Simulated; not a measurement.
# How long does PBE0 take for CH3AuOSi?

CH3AuOSi has 7 atoms, and is taken here with a charge of +1 and with spin multiplicity 2. A run at the PBE0-D4/def2-TZVP level (157 basis functions) took 1.9 s, on 4 threads of an Intel Xeon Platinum 8488C (Sapphire Rapids), building on an earlier run. Every run below took under ten seconds.

Neighbour distances: Au–Si 2.40 Å, Au–C 2.02 Å, C–O 1.15 Å, Si–H 1.51 Å. Single points, run with an electronic-structure code. Settings: def2-TZVP (157 functions); unrestricted; no search from other starts; core potential; started from an earlier run. Hardware for each run: 4 threads of an Intel Xeon Platinum 8488C (Sapphire Rapids).

| Method | Energy (hartree) | Wall time |
| --- | --- | --- |
| PBE-D4 | −539.87344 | 1.3 s |
| r²SCAN-D4 | −540.07650 | 2.6 s |
| PBE0-D4 | −539.84820 | 1.9 s |

No ratio to PBE-D4 is drawn for r²SCAN-D4 or PBE0-D4, because of a start from an earlier run.

The PBE0-D4 run was launched with `dft run in.yaml --threads 4 --pin off --events-out ev --progress --plain --max-ram 3916MiB`.

Times are wall-clock times, each measured once on a shared host, where other jobs can slow it. The times of the program are those of a development build of December 2026. Results belong to these settings; their convergence is not shown here.
